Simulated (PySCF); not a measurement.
# How long does B3LYP take for C11H16O5?

C11H16O5 (SMILES COC(=O)C1=COC(O)C2C(C)CC(O)C12) has 32 atoms, and is taken here as neutral and with spin multiplicity 1. An NMR calculation at the B3LYP/pcSseg-1 level (352 basis functions) took 6.6 min in PySCF, on 1 thread of an AMD EPYC 9R14 (Zen 4).

Neighbour distances: C–O 1.21 to 1.43 Å, C–C 1.34 to 1.55 Å, O–H 0.96 to 0.97 Å, C–H 1.08 to 1.11 Å. NMR calculations, run with PySCF 2.14.0 (with in-house routines). Settings: pcSseg-1 (352 functions); density fitting. Each one ran with 1 thread of an AMD EPYC 9R14 (Zen 4).

| Method | Mean C shielding (ppm) | Mean H shielding (ppm) | HOMO–LUMO gap (eV) | Wall time |
| --- | --- | --- | --- | --- |
| PBE | 99.8 | 28.47 | 3.65 | 8.2 min |
| B3LYP | 98.5 | 28.71 | 5.49 | 6.6 min |
| PBE0 | 105.1 | 28.60 | 5.93 | 5.1 min |

No ratio to PBE is drawn for B3LYP or PBE0, because of possibly different loads on the hosts. A busy host probably lengthened the runs of PBE, B3LYP and PBE0.

Times are wall-clock times, each measured once on a shared host, where other jobs can slow it. Results belong to these settings; their convergence is not shown here.
